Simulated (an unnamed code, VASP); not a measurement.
# Al7N8 at 2 levels of theory: results, times and hardware

The system is a supercell of composition Al7N8 with a charge of −2 per cell. A run at the r²SCAN level (15 atoms, 5×5×5 k mesh) took 1.9 min in the unnamed code, on 2 threads of an Arm Neoverse V2, building on an earlier run.

Starting cell: 15 atoms, edges of 5.018, 6.260 and 6.260 Å, angles of 120°, 90° and 90°, 11.35 Å³ per atom. Relaxation of the atoms, computed with VASP 6.6.1. Further output: populations. Settings: plane waves to 520 eV with PAW (Al, N); a 2×2×2 k mesh; spin-polarised; PBE with 1 MPI rank on an Intel Xeon. Result: no gap, net moment 1.00 μB.

Another structure of this composition: 15 atoms, edges of 6.199 Å, angles of 60°, 11.23 Å³ per atom. Single point with forces, stress, DOS, Bader charges, populations and fields on a grid, computed with the unnamed code. Settings: plane waves to 500 eV with PAW; a 5×5×5 k mesh; spin-polarised; started from an earlier run. r²SCAN took 1.9 min on 2 threads of an Arm Neoverse V2. Result: no gap, largest force 1.235 eV/Å, net moment 1.00 μB.

The forces show that the atoms are well away from equilibrium.

The r²SCAN run was launched with `dft run input.yaml --threads 2 --pin off --max-ram 5120MiB --backend cpu --events-out ev --progress --plain --runs-dir out`.

Times are wall-clock times, each measured once on a shared host, where other jobs can slow it. The unnamed code was a development build of December 2026, and later builds may differ in speed. The 2×2×2 mesh is coarse, and a denser one would cost more. Results belong to these settings; their convergence is not shown here.
